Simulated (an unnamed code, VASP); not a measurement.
# Timings for KNaHCl: PBE, HSE06 and more

The system is a crystal of composition KNaHCl. A run at the HSE06 level (8 atoms, 4×4×2 k mesh) finished in 41 min in the unnamed code, on 1 thread of an Arm Neoverse V1.

Cell: 8 atoms, space group Pmmn, edges of 4.147, 4.727 and 9.838 Å, angles of 90°, 24.11 Å³ per atom. Single points, run with the unnamed code. Settings: no spin polarisation.

| Method | Basis | k mesh | Gap (eV) | Pressure (GPa) | Largest force (eV/Å) | Wall time | Hardware | Notes |
| --- | --- | --- | --- | --- | --- | --- | --- | --- |
| PBE | PAW, 420 eV | 4×4×2 | 3.07 | 0.0 | 0.006 | 1.9 s | 4 threads, Arm Neoverse V1 | also forces and stress |
| r²SCAN | PAW, 500 eV | 6×6×4 | 3.54 | – | – | 83 s | 1 thread, Arm Neoverse V1 | started from an earlier run; also bands on a path |
| HSE06 | PAW, 420 eV | 4×4×2 | 4.04 | −0.3 | 0.019 | 41 min | 1 thread, Arm Neoverse V1 | also forces, stress, bands on a path, DOS, populations and fields on a grid |

No ratio to PBE is drawn for r²SCAN or HSE06, since the runs differ in hardware and settings. The gap is 0.97 eV wider with HSE06 than with PBE.

The cell is the same as above. Single points with forces and stress, computed with VASP 6.6.1. Settings: no spin polarisation.

| Method | Basis | k mesh | Gap (eV) | Pressure (GPa) | Largest force (eV/Å) | Hardware | Notes |
| --- | --- | --- | --- | --- | --- | --- | --- |
| PBE | PAW (Cl, H, K_sv, Na_pv), 500 eV | 4×4×2 | 3.07 | 0.0 | 0.007 | 1 MPI rank, AMD EPYC (Zen 5) | also fields on a grid |
| r²SCAN | PAW (Cl, H, K_sv, Na_pv), 550 eV | 6×6×4 | 3.55 | −0.7 | 0.074 | 1 MPI rank, AMD EPYC (Zen 5) | also fields on a grid |
| HSE06 | PAW (Cl, H, K_sv, Na_pv), 400 eV | 4×4×2 | 4.03 | −0.4 | 0.018 | 1 MPI rank, Intel Xeon |  |

The HSE06 (unnamed code) run was launched with `dft run input.yaml --threads 1 --pin off --max-ram 2560MiB --backend cpu --events-out ev --progress --plain --runs-dir out`.

Each time is the wall time of a single run on a host shared with other jobs, which makes it rough. The unnamed code was a development build of December 2026, and later builds may differ in speed. Gaps are read on the k mesh, which can miss the band edges. The results hold for the settings shown, and need not be converged.
